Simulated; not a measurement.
# How long does r²SCAN take for TaAl2O5?

The system is a crystal of composition TaAl2O5. A run at the r²SCAN level (16 atoms, 10×10×4 k mesh) needed 4.1 min, on 1 thread of an Intel Xeon Platinum 8259CL (Cascade Lake). Every run below took under ten minutes.

Starting cell: 16 atoms, space group C2/m, edges of 5.190, 5.190 and 10.110 Å, angles of 90.9°, 90.9° and 41.5°, 11.29 Å³ per atom. Relaxation of cell and atoms, computed with an electronic-structure code. Settings: plane waves to 420 eV with PAW; a 10×10×4 k mesh; no spin polarisation. PBE took 5.5 min on 1 thread of an Intel Xeon Platinum 8259CL (Cascade Lake). Result: relaxed volume 11.29 Å³/atom, gap 0.28 eV.

Another cell: 16 atoms, space group C2/m, edges of 5.191, 5.191 and 10.109 Å, angles of 90.9°, 90.9° and 41.5°, 11.29 Å³ per atom. Single point with forces and stress, run with an electronic-structure code. Settings: plane waves to 500 eV with PAW; a 10×10×4 k mesh; no spin polarisation. r²SCAN took 4.1 min on 1 thread of an Intel Xeon Platinum 8259CL (Cascade Lake). Result: gap 0.57 eV, pressure −5.7 GPa, largest force 0.286 eV/Å.

The r²SCAN run was launched with `dft run input.yaml --threads 1 --pin off --max-ram 2560MiB --backend cpu --events-out ev --progress --plain --runs-dir out`.

Times are wall-clock times, each measured once on a shared host, where other jobs can slow it. The times of the program are those of a development build of December 2026. Gaps are read on the k mesh, which can miss the band edges. Results belong to these settings; their convergence is not shown here.
